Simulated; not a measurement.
# What LDA and CCSD(T) cost for CdNH2Br

CdNH2Br (SMILES [NH2][Cd][Br]) has 5 atoms, and is taken here as neutral and with spin multiplicity 1. A run at the CCSD(T)/def2-TZVPP level (163 basis functions) needed 18 s, on 4 threads of an Arm Neoverse V2. Every run below took under a minute.

Neighbour distances: Cd–Br 2.41 Å, Cd–N 2.01 Å, N–H 1.01 Å. Single points, computed with an electronic-structure code. Settings: core potential. Each one ran with 4 threads of an Arm Neoverse V2.

| Method | Basis | Energy (hartree) | Correlation energy (hartree) | HOMO–LUMO gap (eV) | Dipole (D) | Wall time | Notes |
| --- | --- | --- | --- | --- | --- | --- | --- |
| LDA | def2-TZVPP (163 functions) | −2793.64864 | – | 3.74 | – | 0.70 s |  |
| revPBE-D4 | def2-TZVPP (163 functions) | −2797.77670 | – | 3.81 | – | 1.1 s |  |
| B97M-V | def2-TZVPP (163 functions) | −2797.47603 | – | 4.19 | – | 5.5 s |  |
| r²SCAN-D4 | def2-TZVPP (163 functions) | −2797.96912 | – | 4.29 | 2.53 | 2.6 s | also forces |
| HSE06-D4 | def2-TZVPP (163 functions) | −2797.59042 | – | 5.16 | – | 1.8 s |  |
| LC-ωPBE | def2-TZVPP (163 functions) | −2797.58824 | – | 10.79 | – | 1.5 s |  |
| PBE0-D4 | def2-TZVPP (163 functions) | −2797.58983 | – | 5.93 | – | 1.6 s |  |
| PBE-QIDH | def2-TZVPP (163 functions) | −2797.22607 | – | – | – | 2.9 s | 10 frozen orbitals |
| MP2 | def2-QZVPP (294 functions) | −2796.65582 | −1.62549 | – | – | 7.0 s | 10 frozen orbitals |
| RPA@PBE | def2-TZVPP (163 functions) | −2796.61598 | −1.69080 | – | – | 2.5 s | 10 frozen orbitals |
| CCSD(T) | def2-TZVPP (163 functions) | −2796.19668 | −1.22226 | – | – | 18 s | 10 frozen orbitals |

At the same numerical settings on the same kind of machine, PBE-QIDH/def2-TZVPP took about 2.6 times as long as revPBE-D4/def2-TZVPP, RPA@PBE/def2-TZVPP about 2.3 times and CCSD(T)/def2-TZVPP about 16 times. No ratio to revPBE-D4/def2-TZVPP is drawn for r²SCAN-D4/def2-TZVPP or MP2/def2-QZVPP, since the runs differ in settings.

Neighbour distances at the start: Cd–Br 2.43 Å, Cd–N 2.03 Å, N–H 1.03 Å. Geometry optimisations, run with an electronic-structure code. Settings: def2-TZVP (131 functions); core potential.

| Method | Energy (hartree) | Dipole (D) | Wall time | Hardware |
| --- | --- | --- | --- | --- |
| r²SCAN-D4 | −2797.96575 | 2.54 | 56 s | 1 thread, Arm Neoverse V1 |
| PBE0-D4 | −2797.58655 | 2.47 | 13 s | 4 threads, Arm Neoverse V2 |

No ratio is drawn from the two times, since the runs differ in hardware and settings.

The CCSD(T)/def2-TZVPP run was launched with `dft run in.yaml --threads 4 --pin off --events-out ev --progress --plain --max-ram 10444MiB`.

Each time is the wall time of a single run on a shared host, where other jobs can slow it. The program was a development build of December 2026, and later builds may differ in speed. Unless noted, its times include a search for a lower state from other starts. The results hold for the settings shown, and need not be converged.
